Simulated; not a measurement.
# YS at 2 levels of theory: results, times and hardware

The system is a crystal of composition YS. A run at the r²SCAN level (2 atoms, 10×10×10 k mesh) finished in 4.3 s, on 2 threads of an Arm Neoverse V2. Every run below took under ten seconds.

Cell: 2 atoms, space group F-43m, edges of 4.327 Å, angles of 60°, 28.65 Å³ per atom. Single points with forces and stress, computed with an electronic-structure code. Settings: no spin polarisation. Hardware for each run: 2 threads of an Arm Neoverse V2.

| Method | Basis | k mesh | Gap (eV) | Pressure (GPa) | Wall time |
| --- | --- | --- | --- | --- | --- |
| PBE | PAW, 420 eV | 6×6×6 | none | −0.1 | 0.67 s |
| r²SCAN | PAW, 500 eV | 10×10×10 | none | −0.2 | 4.3 s |

No cost ratio is given, since the runs differ in settings.

The r²SCAN run was launched with `dft run input.yaml --threads 2 --pin off --max-ram 2662MiB --backend cpu --events-out ev --progress --plain --runs-dir out`.

Each time is the wall time of a single run on a shared host, where other jobs can slow it. The program was a development build of December 2026, and later builds may differ in speed. Results belong to these settings; their convergence is not shown here.
